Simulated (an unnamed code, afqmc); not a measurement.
What PBE and CCSDT(Q) cost for PNH3

PNH3 has 5 atoms, and is taken here as neutral and with spin multiplicity 2. A run at the CCSDT(Q)/cc-pVDZ level (47 basis functions) took 2.1 min in the unnamed code, on 1 thread of an Arm Neoverse N1.

Neighbour distances: P–N 1.69 Å, P–H 1.42 Å, N–H 1.01 Å. The geometry need not be a minimum. Single points, computed with the unnamed code. Settings: unrestricted.

Method    Basis                   Energy (hartree)  Correlation energy (hartree)  Wall time  Hardware                                       Notes
LDA       cc-pVDZ (47 functions)  −396.13053        –                             0.84 s     1 thread, Arm Neoverse N1
PBE       cc-pVDZ (47 functions)  −397.64333        –                             1.7 s      1 thread, Arm Neoverse N1
r²SCAN    cc-pVDZ (47 functions)  −397.81519        –                             0.99 s     1 thread, Intel Xeon 6975P-C (Granite Rapids)
HF        cc-pVDZ (47 functions)  −396.91386        –                             0.54 s     1 thread, Arm Neoverse N1
B3LYP     cc-pVDZ (47 functions)  −397.89304        –                             2.2 s      1 thread, Arm Neoverse N1
r²SCANh   cc-pVDZ (47 functions)  −397.81096        –                             4.1 s      1 thread, Arm Neoverse N1
ωB97M-V   cc-pVDZ (47 functions)  −397.82160        –                             2.3 s      1 thread, Intel Xeon 6975P-C (Granite Rapids)
B2PLYP    cc-pVDZ (47 functions)  −397.68023        –                             2.5 s      1 thread, Arm Neoverse N1                      6 frozen orbitals
RPA@PBE   cc-pVDZ (47 functions)  −397.36787        −0.47307                      2.3 s      1 thread, Arm Neoverse N1                      6 frozen orbitals
CCSD(T)   cc-pVDZ (47 functions)  −397.22812        −0.31425                      7.5 s      1 thread, Arm Neoverse N1                      6 frozen orbitals; also forces
CCSDT     6-31G* (40 functions)   −397.17666        −0.28929                      2.8 min    1 thread, Arm Neoverse N1                      6 frozen orbitals; also forces
CCSDT(Q)  cc-pVDZ (47 functions)  −397.22951        −0.31565                      2.1 min    1 thread, Arm Neoverse N1                      6 frozen orbitals

No ratio to PBE/cc-pVDZ is drawn for the higher levels, because of different hardware or settings or searches for a lower state. CCSDT(Q)/cc-pVDZ lies 1.39 millihartree below CCSD(T)/cc-pVDZ.

The geometry is the same as above. Single point, computed with afqmc (an in-house AFQMC program). Settings: cc-pVDZ (47 functions); unrestricted; 13 correlated electrons; integrals made beforehand. AFQMC/HF (phaseless, with the HF trial state; statistical error 2.14 millihartree) result: energy −397.22613 hartree.

The CCSDT(Q)/cc-pVDZ run was launched with:
    dft run in.yaml --threads 1 --pin off --events-out ev --progress --plain --max-ram 2393MiB

Times are wall-clock times, each measured once on a host shared with other jobs, which makes it rough. The times of the unnamed code are those of a development build of December 2026. Unless noted, its times include a search for a lower state from other starts. The results hold for the settings shown, and need not be converged.
